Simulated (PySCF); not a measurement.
# C6H10OSi: results and run times by method

C6H10OSi (SMILES CO[Si]1(C)C=CC=C1) has 18 atoms, and is taken here as neutral and with spin multiplicity 1. An NMR calculation at the B3LYP/pcSseg-1 level (193 basis functions) needed 78 s in PySCF, on 1 thread of an Intel Xeon at 2.5 GHz. Every run below took under five minutes.

Neighbour distances include: Si–O 1.63 Å, Si–C 1.89 to 1.90 Å, C–O 1.40 Å, C–C 1.34 to 1.46 Å. NMR calculations with field gradients, run with PySCF 2.14.0 (with in-house routines). Settings: pcSseg-1 (193 functions); density fitting.

| Method | Mean C shielding (ppm) | Mean H shielding (ppm) | HOMO–LUMO gap (eV) | Wall time | Hardware | Notes |
| --- | --- | --- | --- | --- | --- | --- |
| B3LYP | 77.2 | 28.08 | 4.61 | 78 s | 1 thread, Intel Xeon at 2.5 GHz | also a triplet excitation |
| PBE0 | 82.2 | 27.92 | 5.00 | 31 s | 1 thread, Arm Neoverse V2 |  |

No ratio is drawn from the two times, since the runs differ in hardware and settings.

Each time is the wall time of a single run on a shared host, where other jobs can slow it. The results hold for the settings shown, and need not be converged.
